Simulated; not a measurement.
# Timings for ZnBHF: PBE, CCSD(T) and more

ZnBHF has 4 atoms, and is taken here as neutral and with spin multiplicity 2. A run at the CCSD(T)/def2-TZVPP level (140 basis functions) needed 31 s, on 2 threads of an Arm Neoverse V1. Every run below took under a minute.

Neighbour distances: Zn–B 2.06 Å, B–F 1.29 Å, Zn–H 1.55 Å. Single points, computed with an electronic-structure code. Settings: def2-TZVPP (140 functions); unrestricted. Each one ran with 2 threads of an Arm Neoverse V1.
- PBE-D4: 5.5 s; energy −1904.29295 hartree
- r²SCAN-D4: 15 s; energy −1904.62350 hartree
- B3LYP-D4: 4.1 s; energy −1904.75503 hartree
- PBE0-D4: 4.0 s; energy −1904.31312 hartree
- ωB97M-V: 28 s; energy −1904.55722 hartree
- CCSD(T) (11 frozen orbitals): 31 s; energy −1903.34716 hartree, correlation energy −0.82378 hartree

No ratio to PBE-D4 is drawn for the higher levels, because of different settings or searches for a lower state.

The CCSD(T) run was launched with `dft run in.yaml --threads 2 --pin off --events-out ev --progress --plain --max-ram 4352MiB`.

Times are wall-clock times, each measured once on a host shared with other jobs, which makes it rough. The program was a development build of December 2026, and later builds may differ in speed. Unless noted, its times include a search for a lower state from other starts. Results belong to these settings; their convergence is not shown here.
